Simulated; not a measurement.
# The cost of calculations on NbCu3

The system is a crystal of composition NbCu3. A relaxation of cell and atoms at the r²SCAN level (4 atoms, 6×6×6 k mesh) needed 49 s, on 1 thread of an Arm Neoverse V1. Every run below took under a minute.

Starting cell: 4 atoms, space group Pm-3m, edges of 4.050 Å, angles of 90°, 16.60 Å³ per atom. Relaxation of cell and atoms, computed with an electronic-structure code. Settings: plane waves to 500 eV with PAW; a 6×6×6 k mesh; no spin polarisation. r²SCAN took 49 s on 1 thread of an Arm Neoverse V1. Result: relaxed volume 13.66 Å³/atom, no gap.

Starting cell: 4 atoms, space group Pm-3m, edges of 4.128 Å, angles of 90°, 17.59 Å³ per atom. Relaxation of cell and atoms, run with an electronic-structure code. Settings: plane waves to 420 eV with PAW; a 6×6×6 k mesh; no spin polarisation. PBE took 39 s on 1 thread of an Arm Neoverse N1. Result: relaxed volume 14.03 Å³/atom, no gap.

The r²SCAN run was launched with `dft run input.yaml --threads 1 --pin off --max-ram 2560MiB --backend cpu --events-out ev --progress --plain --runs-dir out`.

Times are wall-clock times, each measured once on a shared host, where other jobs can slow it. The times of the program are those of a development build of December 2026. Results belong to these settings; their convergence is not shown here.
